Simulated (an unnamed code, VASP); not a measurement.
# The cost of calculations on Mg8Al16NO31

The system is a supercell of composition Mg8Al16NO31. A run at the HSE06 level (56 atoms, 1×1×1 shifted k mesh) needed 62 s in the unnamed code, on one NVIDIA H100 GPU and 2 threads of an AMD EPYC 7R13 (Zen 3).

Cell: 56 atoms, edges of 8.106 Å, angles of 90°, 9.51 Å³ per atom. Single point with forces, populations and analysis of states, run with the unnamed code. Settings: plane waves to 420 eV with PAW; a 1×1×1 shifted k mesh; spin-polarised; symmetry off. HSE06 took 62 s on one NVIDIA H100 GPU and 2 threads of an AMD EPYC 7R13 (Zen 3). Result: gap 2.48 eV, largest force 0.345 eV/Å, net moment 1.00 μB.

Starting cell: 56 atoms, edges of 8.106 Å, angles of 90°, 9.51 Å³ per atom. Its atoms' positions may differ from those above. Relaxation of the atoms, computed with VASP 6.6.1. Further output: populations. Settings: plane waves to 520 eV with PAW (Al, Mg, N, O); a 1×1×1 shifted k mesh; spin-polarised; symmetry off; PBEsol. Result: net moment 1.00 μB.

The HSE06 run was launched with `dft run in.yaml --threads 2 --pin off --max-ram 30400MiB --runs-dir r --events-out ev --progress --plain --backend cuda --devices 0, --max-vram 18GiB`.

Times are wall-clock times, each measured once on a shared host, where other jobs can slow it. Other jobs may have used the GPU too. The times of the unnamed code are those of a development build of December 2026. With spin, its times can include a search for a lower state. Gaps lie between the cell's highest filled and lowest empty level on the k mesh. The 1×1×1 mesh is coarse, and a denser one would cost more. Results belong to these settings; their convergence is not shown here.
